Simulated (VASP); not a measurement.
# Hf3Mo at 2 levels of theory: results, times and hardware

The system is a crystal of composition Hf3Mo. A relaxation of cell and atoms at the r²SCAN level (4 atoms, 4×4×4 k mesh) needed 5.8 min in VASP, with 1 MPI rank on an AMD EPYC (Zen 5). Every run below took under ten minutes.

Starting cell: 4 atoms, space group Fm-3m, edges of 4.913 Å, angles of 60°, 20.97 Å³ per atom. Relaxations of cell and atoms, run with VASP 6.6.1. Settings: a 4×4×4 k mesh; no spin polarisation.

| Method | Basis | Relaxed volume (Å³/atom) | Gap (eV) | Wall time | Hardware |
| --- | --- | --- | --- | --- | --- |
| PBE | PAW (Hf_pv, Mo_sv), 500 eV | 19.94 | none | 60 s | 1 MPI rank, Intel Xeon |
| r²SCAN | PAW (Hf_pv, Mo_sv), 550 eV | 19.84 | none | 5.8 min | 1 MPI rank, AMD EPYC (Zen 5) |

No ratio is drawn from the two times, since the runs differ in hardware and settings. The time of r²SCAN includes a first relaxation with PBE, which took 56 s.

Each step of the r²SCAN run was launched with `mpirun -np 1 vasp_std > vasp.out`.

Each time is the wall time of a single run on a host shared with other jobs, which makes it rough. The results hold for the settings shown, and need not be converged.
